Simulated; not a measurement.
# The cost of calculations on BPH2O2

BPH2O2 (SMILES B=O.O=P) has 6 atoms, and is taken here as neutral and with spin multiplicity 1. A run at the r²SCAN-D4/def2-SVP level (70 basis functions) needed 0.93 s, on 2 threads of an Arm Neoverse V2. Every run below took under ten seconds.

Neighbour distances: P–O 1.46 Å, B–O 1.19 Å, P–H 1.45 Å, B–H 1.14 Å. No bond of normal length joins BHO and PHO, which come within 2.19 Å. Single points, run with an electronic-structure code. Each run used 2 threads of an Arm Neoverse V2.
- r²SCAN-D4 (def2-SVP, 70 functions; no search from other starts): 0.93 s; energy −517.48561 hartree
- HF (STO-3G, 26 functions): 0.08 s; energy −510.07633 hartree

No cost ratio is given, since the runs differ in settings.

The r²SCAN-D4/def2-SVP run was launched with `dft run input.yaml --threads 2 --pin off --max-ram 4350MiB --events-out events.jsonl --progress --plain --runs-dir runs`.

Each time is the wall time of a single run on a shared host, where other jobs can slow it. The program was a development build of December 2026, and later builds may differ in speed. Unless noted, its times include a search for a lower state from other starts. The results hold for the settings shown, and need not be converged.
